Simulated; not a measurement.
# The cost of calculations on C2H9NOSi

C2H9NOSi (SMILES CC(N)(O)[SiH3]) has 14 atoms, and is taken here as neutral and with spin multiplicity 3, which need not be its ground state. A run at the B2PLYP/pcseg-2 level (280 basis functions) took 62 s, on 4 threads of an Arm Neoverse V1. Every run below took under five minutes.

Neighbour distances include: Si–C 1.92 Å, C–O 1.42 Å, C–N 1.45 Å, C–C 1.52 Å. Single points with forces, computed with an electronic-structure code. Settings: unrestricted. Hardware for each run: 4 threads of an Arm Neoverse V1.

| Method | Basis | Energy (hartree) | Dipole (D) | Wall time | Notes |
| --- | --- | --- | --- | --- | --- |
| BHLYP-D4 | def2-TZVPD (275 functions) | −500.84073 | 2.04 | 22 s |  |
| B2PLYP | pcseg-2 (280 functions) | −500.65367 | – | 62 s | 9 frozen orbitals |

No cost ratio is given, since the runs differ in settings.

The B2PLYP/pcseg-2 run was launched with `dft run in.yaml --threads 4 --pin off --events-out ev --progress --plain --max-ram 10444MiB`.

Times are wall-clock times, each measured once on a host shared with other jobs, which makes it rough. The program was a development build of December 2026, and later builds may differ in speed. Unless noted, its times include a search for a lower state from other starts. The results hold for the settings shown, and need not be converged.
